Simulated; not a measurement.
# Ti23AlHO48: results and run times by method

The system is a supercell of composition Ti23AlHO48. A relaxation of the atoms at the r²SCAN level (73 atoms, 1×1×1 k mesh) needed 6.4 min, on 8 threads of an Arm Neoverse N1.

Starting cell: 73 atoms, edges of 9.187, 9.187 and 8.876 Å, angles of 90°, 10.26 Å³ per atom. Relaxations of the atoms, run with an electronic-structure code. Settings: a 1×1×1 k mesh; no spin polarisation; symmetry off. Hardware for each run: 8 threads of an Arm Neoverse N1.
- PBE (plane waves to 420 eV with PAW): 3.1 min; gap 2.15 eV
- r²SCAN (plane waves to 500 eV with PAW): 6.4 min; gap 2.41 eV

No cost ratio is given, since the runs differ in settings.

The r²SCAN run was launched with `dft run input.yaml --threads 8 --pin off --max-ram 18432MiB --backend cpu --events-out ev --progress --plain --runs-dir out`.

Each time is the wall time of a single run on a host shared with other jobs, which makes it rough. The times of the program are those of a development build of December 2026. Gaps lie between the cell's highest filled and lowest empty level on the k mesh. The 1×1×1 mesh is coarse, and a denser one would cost more. The results hold for the settings shown, and need not be converged.
